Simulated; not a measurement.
# Li3Al2: results and run times by method

Li3Al2 has 5 atoms, and is taken here as neutral and with spin multiplicity 4, which need not be its ground state. A run at the CCSD(T)/def2-TZVPP level (141 basis functions) needed 20 s, on 4 threads of an Arm Neoverse V1, building on an earlier run. Every run below took under a minute.

Neighbour distances: Al–Al 2.72 Å, Li–Al 2.66 to 2.73 Å, Li–Li 2.75 Å. Single points, computed with an electronic-structure code. Settings: unrestricted. Each one ran with 4 threads of an Arm Neoverse V1.

| Method | Basis | Energy (hartree) | Correlation energy (hartree) | Wall time | Notes |
| --- | --- | --- | --- | --- | --- |
| LDA | def2-TZVP (116 functions) | −504.89036 | – | 0.85 s | no search from other starts; started from an earlier run |
| PBE-D4 | def2-TZVP (116 functions) | −507.05803 | – | 1.8 s | no search from other starts; started from an earlier run |
| B97M-V | def2-TZVP (116 functions) | −507.33949 | – | 6.5 s | no search from other starts; started from an earlier run |
| r²SCAN-D4 | def2-TZVP (116 functions) | −507.31874 | – | 8.5 s | no search from other starts; started from an earlier run |
| HF | STO-3G (33 functions) | −500.07915 | – | 0.15 s | no search from other starts |
| BHLYP-D4 | def2-TZVP (116 functions) | −507.36995 | – | 4.2 s | no search from other starts; started from an earlier run |
| PBE0-D4 | def2-TZVP (116 functions) | −507.10944 | – | 8.0 s | started from an earlier run |
| PBE-QIDH | def2-TZVP (116 functions) | −506.92498 | – | 4.3 s | 10 frozen orbitals; no search from other starts; started from an earlier run |
| MP2 | def2-TZVP (116 functions) | −506.39501 | −0.25034 | 0.90 s | 10 frozen orbitals; no search from other starts; started from an earlier run |
| RPA@PBE | def2-TZVP (116 functions) | −506.63765 | −0.52296 | 2.3 s | 10 frozen orbitals; no search from other starts; started from an earlier run |
| CCSD(T) | def2-TZVPP (141 functions) | −506.45613 | −0.31006 | 20 s | 10 frozen orbitals; no search from other starts; started from an earlier run |

No ratio to PBE-D4/def2-TZVP is drawn for the higher levels, because of different settings or a start from an earlier run. ⟨S²⟩ of the unrestricted determinant reaches 3.95, against 3.75 for a pure spin state.

The CCSD(T)/def2-TZVPP run was launched with `dft run in.yaml --threads 4 --pin off --events-out ev --progress --plain --max-ram 3916MiB`.

Each time is the wall time of a single run on a host shared with other jobs, which makes it rough. The times of the program are those of a development build of December 2026. Unless noted, its times include a search for a lower state from other starts. The results hold for the settings shown, and need not be converged.
